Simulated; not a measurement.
# TiH2O2ClF at 11 levels of theory: results, times and hardware

TiH2O2ClF (SMILES [OH][Ti]([OH])([F])[Cl]) has 7 atoms, and is taken here as neutral and with spin multiplicity 1. A run at the CCSD(T)/def2-TZVPP level (227 basis functions) finished in 3.4 min, on 4 threads of an Arm Neoverse V1. Every run below took under five minutes.

Neighbour distances: Ti–Cl 2.21 Å, Ti–F 1.75 Å, Ti–O 1.77 Å, O–H 0.96 Å. Single points, run with an electronic-structure code. Each one ran with 4 threads of an Arm Neoverse V1.

| Method | Basis | Energy (hartree) | Correlation energy (hartree) | HOMO–LUMO gap (eV) | Dipole (D) | Wall time | Notes |
| --- | --- | --- | --- | --- | --- | --- | --- |
| LDA | def2-TZVPP (227 functions) | −1556.35404 | – | 4.21 | – | 1.9 s |  |
| revPBE-D4 | def2-TZVPP (227 functions) | −1561.31934 | – | 4.30 | – | 2.4 s |  |
| B97M-V | def2-TZVPP (227 functions) | −1561.14798 | – | 4.79 | – | 10 s |  |
| r²SCAN-D4 | def2-TZVPP (227 functions) | −1561.40314 | – | 4.72 | 3.22 | 6.0 s | also forces |
| CAM-B3LYP-D4 | def2-TZVPP (227 functions) | −1561.53857 | – | 9.18 | – | 4.2 s |  |
| HSE06-D4 | def2-TZVPP (227 functions) | −1560.92372 | – | 5.92 | – | 4.0 s |  |
| PBE0-D4 | def2-TZVPP (227 functions) | −1560.95034 | – | 6.71 | – | 3.4 s |  |
| PBE-QIDH | def2-TZVPP (227 functions) | −1560.71465 | – | – | – | 6.5 s | 13 frozen orbitals |
| MP2 | def2-QZVPP (394 functions) | −1560.12453 | −1.47447 | – | – | 15 s | 13 frozen orbitals |
| RPA@PBE | def2-TZVPP (227 functions) | −1560.56609 | −2.07936 | – | – | 8.0 s | 13 frozen orbitals |
| CCSD(T) | def2-TZVPP (227 functions) | −1560.03963 | −1.42915 | – | – | 3.4 min | 13 frozen orbitals |

With matching settings and hardware, PBE-QIDH/def2-TZVPP took about 3.4 times as long as LDA/def2-TZVPP, RPA@PBE/def2-TZVPP about 4.2 times and CCSD(T)/def2-TZVPP about 110 times. No ratio to LDA/def2-TZVPP is drawn for r²SCAN-D4/def2-TZVPP or MP2/def2-QZVPP, since the runs differ in settings.

The CCSD(T)/def2-TZVPP run was launched with `dft run in.yaml --threads 4 --pin off --events-out ev --progress --plain --max-ram 10444MiB`.

Times are wall-clock times, each measured once on a host shared with other jobs, which makes it rough. The times of the program are those of a development build of December 2026. Unless noted, its times include a search for a lower state from other starts. Results belong to these settings; their convergence is not shown here.
